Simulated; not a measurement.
# Timings for Mg3Zn13O16: PBEsol and HSE06

The system is a periodic cell of composition Mg3Zn13O16. A run at the HSE06 level (96 atoms, 1×1×1 k mesh) needed 44 s, on one NVIDIA GB300 GPU and 8 threads of an Arm Neoverse V2.

Cell: 96 atoms, space group P1, edges of 9.661, 11.243 and 10.422 Å, angles of 90°, 11.79 Å³ per atom. Single point with forces, populations and analysis of states, computed with an electronic-structure code. Settings: plane waves to 420 eV with PAW; a 1×1×1 k mesh; no spin polarisation. HSE06 took 44 s on one NVIDIA GB300 GPU and 8 threads of an Arm Neoverse V2. Result: gap 2.96 eV, largest force 0.212 eV/Å.

Starting cell: 96 atoms, space group P1, edges of 9.731, 11.236 and 10.357 Å, angles of 90°, 11.80 Å³ per atom. Relaxation of the atoms and part of the cell, computed with an electronic-structure code. Further output: populations. Settings: plane waves to 420 eV with PAW; a 1×1×1 shifted k mesh; no spin polarisation. PBEsol took 9.5 s on one NVIDIA GB300 GPU and 8 threads of an Arm Neoverse V2. Result: relaxed volume 11.79 Å³/atom, gap 3.50 eV.

Each time is the wall time of a single run on a host shared with other jobs, which makes it rough. Other jobs may have used the GPU too. The times of the program are those of a development build of December 2026. Gaps are read on the k mesh, which can miss the band edges. Results belong to these settings; their convergence is not shown here.
